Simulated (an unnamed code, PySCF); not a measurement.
# NbSiH3OCl4: results and run times by method

NbSiH3OCl4 has 10 atoms, and is taken here as neutral and with spin multiplicity 1.

Neighbour distances: Nb–Cl 2.29 to 2.34 Å, Nb–O 1.86 Å, Si–O 1.69 Å, Si–H 1.49 Å. Single points, run with the unnamed code. Settings: def2-TZVPP; core potential.

| Method | Energy (hartree) | Dipole (D) | Wall time | Hardware | Notes |
| --- | --- | --- | --- | --- | --- |
| LDA | −2256.98952 | 3.46 | 3.8 s | 8 threads, AMD EPYC 7R43 (Zen 3) | also forces |
| PBE-D4 | −2263.79656 | 3.39 | 5.1 s | 8 threads, AMD EPYC 7R43 (Zen 3) | also forces |
| B97M-V | −2264.18253 | 3.24 | 15 s | 8 threads, AMD EPYC 7R43 (Zen 3) | also forces |
| r²SCAN-D4 | −2264.60107 | 3.43 | 8.6 s | 8 threads, AMD EPYC 7R43 (Zen 3) | also forces |
| B3LYP-D4 | −2264.85583 | 3.41 | 12 s | 8 threads, AMD EPYC 7R43 (Zen 3) | also forces |
| PBE0-D4 | −2263.91956 | 3.45 | 11 s | 8 threads, AMD EPYC 7R43 (Zen 3) | also forces |
| ωB97M-V | −2264.49988 | 3.43 | 22 s | 8 threads, AMD EPYC 7R43 (Zen 3) | also forces |
| PBE-QIDH | −2263.42352 | – | 12 s | 8 threads, AMD EPYC 7R43 (Zen 3) |  |
| MP2 | −2261.91510 | – | 8.7 s | 8 threads, AMD EPYC 7R43 (Zen 3) |  |
| CCSD(T) | −2262.04014 | – | 11 s | 1 × NVIDIA H100 + 2 threads, AMD EPYC 7R13 (Zen 3) |  |

On like hardware and at like settings, r²SCAN-D4 took about 1.7 times as long as PBE-D4, and ωB97M-V about 4.4 times. No ratio to PBE-D4 is drawn for PBE-QIDH, MP2 or CCSD(T), since the runs differ in hardware or settings.

Another geometry was used too. Neighbour distances: Nb–Cl 2.28 to 2.33 Å, Nb–O 1.86 Å, Si–O 1.66 Å, Si–H 1.48 Å. Single points, run with PySCF 2.14.0. Settings: density fitting; core potential. Each one ran with 8 threads of an Intel Xeon 6975P-C (Granite Rapids).

| Method | Basis | Energy (hartree) | Correlation energy (hartree) | HOMO–LUMO gap (eV) | Dipole (D) | Notes |
| --- | --- | --- | --- | --- | --- | --- |
| PBE-D4 | def2-TZVPP (339 functions) | −2263.79636 | – | 3.37 | 3.06 |  |
| r²SCAN-D4 | def2-TZVPP (339 functions) | −2264.60176 | – | 3.72 | 3.09 |  |
| B3LYP-D4 | def2-TZVPP (339 functions) | −2264.85607 | – | 4.92 | 3.05 |  |
| PBE-QIDH | def2-TZVPP (339 functions) | −2263.42430 | – | – | – | 26 frozen orbitals |
| MP2 | def2-TZVPP (339 functions) | −2261.91511 | −1.59907 | – | – | 26 frozen orbitals |
| CCSD(T) | def2-SVP (150 functions) | −2260.70406 | −1.24148 | – | – | 26 frozen orbitals |

The CCSD(T)/def2-SVP run was launched with `python input.py`.

Each time is the wall time of a single run on a host shared with other jobs, which makes it rough. Other jobs may have used the GPU too. The times of the unnamed code are those of a development build of December 2026. Unless noted, its times include a search for a lower state from other starts. The results hold for the settings shown, and need not be converged.
